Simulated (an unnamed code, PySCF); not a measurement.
What PBE and CCSD(T) cost for C2H4Cl

C2H4Cl has 7 atoms, and is taken here with a charge of +1 and with spin multiplicity 1. A run at the CCSD(T)/def2-TZVPP level (160 basis functions) finished in 5.0 s in the unnamed code, on 2 threads of an AMD EPYC 9B45 (Zen 5).

Neighbour distances: C–Cl 1.81 Å, C–C 1.31 Å, Cl–H 1.30 Å, C–H 1.08 to 1.09 Å. Single points, computed with the unnamed code. Settings: def2-TZVPP (160 functions). Each run used 2 threads of an AMD EPYC 9B45 (Zen 5).

Method     Energy (hartree)  Correlation energy (hartree)  HOMO–LUMO gap (eV)  Wall time  Notes
PBE-D4     −538.19455        –                             –                   0.50 s
r²SCAN-D4  −538.40524        –                             –                   0.90 s
B3LYP-D4   −538.51050        –                             –                   0.70 s
PBE0-D4    −538.23804        –                             7.72                0.65 s
ωB97M-V    −538.41808        –                             –                   1.8 s
CCSD(T)    −537.82223        −0.57261                      –                   5.0 s      7 frozen orbitals

At the same numerical settings on the same kind of machine, CCSD(T) took about 2.8 times as long as ωB97M-V.

Another geometry was used too. Neighbour distances: C–Cl 1.84 Å, C–C 1.31 Å, Cl–H 1.31 Å, C–H 1.09 to 1.10 Å. Single points, run with PySCF 2.14.0 (with in-house routines). Settings: def2-TZVP (123 functions); density fitting. Each one ran with 1 thread of an Intel Xeon 6975P-C (Granite Rapids).

Method       Energy (hartree)  HOMO–LUMO gap (eV)
PBE-D3(BJ)   −538.19044        4.81
M06-L        −538.46130        5.32
PBE0-D3(BJ)  −538.23259        7.19

No ratio to PBE-D3(BJ) is drawn for M06-L or PBE0-D3(BJ), because of different settings or a very short run.

The CCSD(T)/def2-TZVPP run was launched with:
    dft run in.yaml --threads 2 --pin off --events-out ev --progress --plain --max-ram 4352MiB

Each time is the wall time of a single run on a shared host, where other jobs can slow it. The times of the unnamed code are those of a development build of December 2026. Unless noted, its times include a search for a lower state from other starts. The results hold for the settings shown, and need not be converged.
